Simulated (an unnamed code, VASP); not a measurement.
Hf5O8 at 2 levels of theory: results, times and hardware

The system is a slab of composition Hf5O8. A run at the r²SCAN level (13 atoms, 8×8×1 k mesh) took 37 min in VASP, with 1 MPI rank on an Intel Xeon Platinum 8488C (Sapphire Rapids).

Cell: 13 atoms, edges of 3.577, 3.577 and 25.117 Å, angles of 90°. Single point with forces and stress, computed with VASP 6.6.1. Settings: plane waves to 520 eV with PAW (Hf_pv, O); an 8×8×1 k mesh; no spin polarisation. r²SCAN took 37 min with 1 MPI rank on an Intel Xeon Platinum 8488C (Sapphire Rapids). Result: gap 0.16 eV, largest force 0.342 eV/Å.

The time of r²SCAN includes a first step with PBE, which took 3.5 min.

Another structure of this composition, at the start: 13 atoms, edges of 3.605, 3.605 and 25.195 Å, angles of 90°. Relaxation of the atoms, computed with the unnamed code. Further output: fields on a grid. Settings: plane waves to 420 eV with PAW; a 7×7×1 k mesh; no spin polarisation; PBE. Result: gap 0.29 eV.

Each step of the r²SCAN run was launched with:
    mpirun -np 1 vasp_std > vasp.out

Times are wall-clock times, each measured once on a shared host, where other jobs can slow it. Gaps lie between the cell's highest filled and lowest empty level on the k mesh. Results belong to these settings; their convergence is not shown here.
